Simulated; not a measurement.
# Timings for C2H4Cl2Si: r²SCAN and PBE0

C2H4Cl2Si (SMILES C=C[SiH](Cl)Cl) has 9 atoms, and is taken here as neutral and with spin multiplicity 3, which need not be its ground state. A run at the PBE0/def2-TZVPD level (245 basis functions) finished in 39 s, on 2 threads of an AMD EPYC (Zen 3). Every run below took under a minute.

Neighbour distances include: Si–Cl 2.07 Å, Si–C 1.85 Å, C–C 1.34 Å, Si–H 1.48 Å. Single point, computed with an electronic-structure code. Settings: def2-TZVPD (245 functions); unrestricted. PBE0 took 39 s on 2 threads of an AMD EPYC (Zen 3). Result: energy −1287.99594 hartree.

Another geometry was used too. Neighbour distances include: Si–Cl 2.02 Å, Si–C 1.88 Å, C–C 1.32 Å, Si–H 1.46 Å. Single point, run with an electronic-structure code. Settings: def2-SVP (102 functions); unrestricted; no search from other starts. r²SCAN-D4 took 7.8 s on 2 threads of an AMD EPYC (Zen 3). Result: energy −1287.87068 hartree.

The PBE0/def2-TZVPD run was launched with `dft run input.yaml --threads 2 --pin off --max-ram 4350MiB --events-out events.jsonl --progress --plain --runs-dir runs`.

Each time is the wall time of a single run on a host shared with other jobs, which makes it rough. The program was a development build of December 2026, and later builds may differ in speed. Unless noted, its times include a search for a lower state from other starts. Results belong to these settings; their convergence is not shown here.
